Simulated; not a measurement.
# What r²SCAN and HSE06 cost for Y32N31I

The system is a supercell of composition Y32N31I. A run at the HSE06 level (64 atoms, 1×1×1 shifted k mesh) needed 42 s, on one NVIDIA GB200 GPU and 8 threads of an Arm Neoverse V2. Every run below took under a minute.

Cell: 64 atoms, edges of 9.713 Å, angles of 90°, 14.32 Å³ per atom. Single points with forces, populations and analysis of states, run with an electronic-structure code. Settings: a 1×1×1 shifted k mesh; spin-polarised; symmetry off. Hardware for each run: one NVIDIA GB200 GPU and 8 threads of an Arm Neoverse V2.

| Method | Basis | Gap (eV) | Largest force (eV/Å) | Net moment (μB) | Wall time |
| --- | --- | --- | --- | --- | --- |
| r²SCAN | PAW, 500 eV | 0.02 | 0.115 | 1.99 | 6.6 s |
| HSE06 | PAW, 420 eV | 0.26 | 0.142 | 2.00 | 42 s |

No ratio is drawn from the two times, since the runs differ in settings. At one k point in this cell, the results of HSE06 may be off.

The HSE06 run was launched with `dft run in.yaml --threads 8 --pin off --max-ram 118750MiB --runs-dir r --events-out ev --progress --plain --backend cuda --devices 0, --max-vram 170GiB`.

Each time is the wall time of a single run on a host shared with other jobs, which makes it rough. Other jobs may have used the GPU too. The program was a development build of December 2026, and later builds may differ in speed. With spin, its times can include a search for a lower state. Gaps lie between the cell's highest filled and lowest empty level on the k mesh. Results belong to these settings; their convergence is not shown here.
